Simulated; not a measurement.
The cost of calculations on N2HO

N2HO has 4 atoms, and is taken here with a charge of +1 and with spin multiplicity 3, which need not be its ground state. A run at the CCSD(T)/def2-QZVPP level (201 basis functions) took 5.1 min, on 4 threads of an Arm Neoverse V1.

Neighbour distances: N–O 1.23 Å, N–N 1.24 Å, N–H 1.04 Å. Single points, run with an electronic-structure code. Settings: unrestricted.

Method   Basis                       Energy (hartree)  Correlation energy (hartree)  Wall time  Hardware                                            Notes
BLYP     def2-QZVPP (201 functions)  −184.83365        –                             26 s       1 thread, Arm Neoverse V1
PBE      def2-QZVPP (201 functions)  −184.66221        –                             24 s       1 thread, Arm Neoverse V1
B97M-V   def2-QZVPP (201 functions)  −184.81018        –                             59 s       1 thread, Arm Neoverse V1
r²SCAN   def2-QZVPP (201 functions)  −184.76349        –                             36 s       1 thread, Arm Neoverse V1
HF       def2-QZVPP (201 functions)  −183.95200        –                             13 s       1 thread, Arm Neoverse V1
B3LYP    def2-QZVPP (201 functions)  −184.84933        –                             14 s       1 thread, Arm Neoverse V1
PBE0     def2-QZVPP (201 functions)  −184.65331        –                             13 s       1 thread, Arm Neoverse V1
ωB97M-V  def2-QZVPP (201 functions)  −184.79864        –                             42 s       1 thread, Arm Neoverse V1
B2PLYP   def2-QZVPP (201 functions)  −184.72964        –                             22 s       1 thread, Arm Neoverse V1                           3 frozen orbitals
CCSD(T)  def2-TZVPP (107 functions)  −184.50560        −0.56186                      7.0 s      1 × NVIDIA H100 + 2 threads, AMD EPYC 7R13 (Zen 3)  3 frozen orbitals
CCSD(T)  def2-QZVPP (201 functions)  −184.55199        −0.59999                      5.1 min    4 threads, Arm Neoverse V1                          3 frozen orbitals

No ratio to PBE/def2-QZVPP is drawn for the higher levels, because of different hardware or settings or searches for a lower state. ⟨S²⟩ of the unrestricted determinant reaches 2.30, against 2.00 for a pure spin state.

The CCSD(T)/def2-QZVPP run was launched with:
    dft run in.yaml --threads 4 --pin off --events-out ev --progress --plain --max-ram 9574MiB

Each time is the wall time of a single run on a host shared with other jobs, which makes it rough. Other jobs may have used the GPU too. The program was a development build of December 2026, and later builds may differ in speed. Unless noted, its times include a search for a lower state from other starts. Results belong to these settings; their convergence is not shown here.
